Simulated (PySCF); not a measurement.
# What RPA@PBE and G₀W₀@PBE0 cost for SiHSBr

The system is SiHSBr in a periodic box. A run at the G₀W₀@PBE0 level (4 atoms, 1×1×1 k mesh) finished in 76 s in PySCF, on 2 threads of an Intel Xeon at 2.5 GHz (Skylake/Cascade Lake), building on an earlier run. Every run below took under five minutes.

Cell: 4 atoms, edges of 13.000, 12.000 and 11.000 Å, angles of 90°. Single points, run with PySCF 2.14.0. Settings: Gaussian basis pob-tzvp-rev2 (all-electron); a 1×1×1 k mesh; no spin polarisation; integrals read from an earlier run. Hardware for each run: 2 threads of an Intel Xeon at 2.5 GHz (Skylake/Cascade Lake).
- RPA@PBE (19 frozen bands; time includes a second solve with a finite-size correction): 84 s; correlation energy −4.316 eV/atom
- G₀W₀@PBE0 (19 frozen bands): 76 s; gap 8.49 eV

No cost ratio is given, because of a start from an earlier run. The 8.49 eV of G₀W₀@PBE0 is a quasiparticle gap; its starting point has 4.67 eV.

The G₀W₀@PBE0 run was launched with `OMP_NUM_THREADS=2 python -u run.py > log`.

Each time is the wall time of a single run on a host shared with other jobs, which makes it rough. Gaps lie between the cell's highest filled and lowest empty level on the k mesh. The results hold for the settings shown, and need not be converged.
